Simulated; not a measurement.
Timings for Si2H7S: PBE, CCSD(T) and more

Si2H7S has 10 atoms, and is taken here as neutral and with spin multiplicity 2. A run at the CCSD(T)/def2-TZVPP level (224 basis functions) needed 2.7 min, on 4 threads of an Arm Neoverse V1.

Neighbour distances: Si–Si 2.33 Å, S–H 1.34 to 1.35 Å, Si–H 1.48 to 1.49 Å. No bond of normal length joins H2S and Si2H5, which come within 2.89 Å. Single points, computed with an electronic-structure code. Settings: unrestricted. Each run used 4 threads of an Arm Neoverse V1.

Method     Basis                       Energy (hartree)  Correlation energy (hartree)  Wall time  Notes
LDA        def2-TZVPP (224 functions)  −977.57866        –                             1.4 s
PBE-D4     def2-TZVPP (224 functions)  −980.87131        –                             2.5 s
B97M-V     def2-TZVPP (224 functions)  −981.10165        –                             11 s
r²SCAN-D4  def2-TZVPP (224 functions)  −981.26873        –                             5.5 s
HF         STO-3G (34 functions)       −968.36792        –                             0.15 s
B3LYP-D4   def2-TZVPP (224 functions)  −981.43354        –                             3.8 s
PBE0-D4    def2-TZVPP (224 functions)  −980.96708        –                             4.6 s
ωB97M-V    def2-TZVPP (224 functions)  −981.25444        –                             12 s
B2PLYP     def2-TZVPP (224 functions)  −980.96960        –                             6.0 s      15 frozen orbitals
MP2        def2-QZVPP (420 functions)  −979.95132        −0.46883                      19 s       15 frozen orbitals
RPA@PBE    def2-TZVPP (224 functions)  −980.26615        −0.86200                      4.7 s      15 frozen orbitals
CCSD(T)    def2-TZVPP (224 functions)  −979.97616        −0.52317                      2.7 min    15 frozen orbitals

No ratio to PBE-D4/def2-TZVPP is drawn for the higher levels, because of different settings or searches for a lower state.

The CCSD(T)/def2-TZVPP run was launched with:
    dft run in.yaml --threads 4 --pin off --events-out ev --progress --plain --max-ram 9574MiB

Each time is the wall time of a single run on a host shared with other jobs, which makes it rough. The program was a development build of December 2026, and later builds may differ in speed. Unless noted, its times include a search for a lower state from other starts. The results hold for the settings shown, and need not be converged.
